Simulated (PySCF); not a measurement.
# How long does PBE0 take for C5H9ClSi2?

C5H9ClSi2 (SMILES ClC[SiH]1C=C[SiH2]C=C1) has 17 atoms, and is taken here as neutral and with spin multiplicity 1. An NMR calculation at the PBE0/pcSseg-1 level (202 basis functions) needed 79 s in PySCF, on 1 thread of an Arm Neoverse N1. Every run below took under five minutes.

Neighbour distances include: C–Cl 1.79 Å, Si–C 1.87 to 1.90 Å, C–C 1.35 Å, Si–H 1.50 Å. NMR calculations, computed with PySCF 2.14.0 (with in-house routines). Settings: pcSseg-1 (202 functions); density fitting. Hardware for each run: 1 thread of an Arm Neoverse N1.
- B97-2: 53 s; mean C shielding 55.1 ppm, mean H shielding 26.03 ppm, HOMO–LUMO gap 6.32 eV
- PBE0 (also field gradients and fields on a grid): 79 s; mean C shielding 52.5 ppm, mean H shielding 25.84 ppm, HOMO–LUMO gap 6.58 eV

No ratio is drawn from the two times, since the runs differ in settings.

Each time is the wall time of a single run on a host shared with other jobs, which makes it rough. Results belong to these settings; their convergence is not shown here.
